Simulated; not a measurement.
# The cost of calculations on C2H3BO

C2H3BO has 7 atoms, and is taken here as neutral and with spin multiplicity 1. A run at the CCSD(T)/def2-TZVPP level (166 basis functions) finished in 22 s, on 2 threads of an Arm Neoverse V2. Every run below took under a minute.

Neighbour distances: C–O 1.20 Å, C–C 1.50 Å, B–C 1.56 Å, C–H 1.10 to 1.11 Å. Single points, run with an electronic-structure code. Settings: def2-TZVPP (166 functions). Each run used 2 threads of an Arm Neoverse V2.

| Method | Energy (hartree) | Correlation energy (hartree) | HOMO–LUMO gap (eV) | Wall time | Notes |
| --- | --- | --- | --- | --- | --- |
| PBE-D4 | −177.79830 | – | – | 1.2 s |  |
| r²SCAN-D4 | −177.91288 | – | – | 2.2 s |  |
| B3LYP-D4 | −178.03372 | – | – | 1.5 s |  |
| PBE0-D4 | −177.80653 | – | 4.42 | 1.6 s |  |
| ωB97M-V | −177.95537 | – | – | 5.5 s |  |
| CCSD(T) | −177.65346 | −0.67903 | – | 22 s | 4 frozen orbitals |

At the same numerical settings on the same kind of machine, r²SCAN-D4 took about 1.8 times as long as PBE-D4, ωB97M-V about 4.4 times and CCSD(T) about 17 times.

The CCSD(T) run was launched with `dft run in.yaml --threads 2 --pin off --events-out ev --progress --plain --max-ram 4352MiB`.

Each time is the wall time of a single run on a shared host, where other jobs can slow it. The times of the program are those of a development build of December 2026. Unless noted, its times include a search for a lower state from other starts. Results belong to these settings; their convergence is not shown here.
